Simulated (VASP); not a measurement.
# Timings for Cs3InO2: PBE and r²SCAN

The system is a crystal of composition Cs3InO2. A run at the r²SCAN level (6 atoms, 8×4×4 k mesh) finished in 15 min in VASP, with 1 MPI rank on an Intel Xeon.

Cell: 6 atoms, space group Amm2, edges of 3.748, 7.680 and 7.680 Å, angles of 87.9°, 90° and 90°, 36.82 Å³ per atom. Single points with forces and stress, computed with VASP 6.6.1. Settings: an 8×4×4 k mesh; no spin polarisation.

| Method | Basis | Gap (eV) | Pressure (GPa) | Largest force (eV/Å) | Wall time | Hardware |
| --- | --- | --- | --- | --- | --- | --- |
| PBE | PAW (Cs_sv, In_d, O), 600 eV | 0.96 | 0.2 | 0.054 | 4.9 min | 1 MPI rank, AMD EPYC (Zen 5) |
| r²SCAN | PAW (Cs_sv, In_d, O), 660 eV | 1.10 | −0.7 | 0.238 | 15 min | 1 MPI rank, Intel Xeon |

No ratio is drawn from the two times, since the runs differ in hardware and settings. The time of r²SCAN includes a first step with PBE, which took 4.8 min.

Each step of the r²SCAN run was launched with `mpirun -np 1 vasp_std > vasp.out`.

Times are wall-clock times, each measured once on a shared host, where other jobs can slow it. Gaps are read on the k mesh, which can miss the band edges. The results hold for the settings shown, and need not be converged.
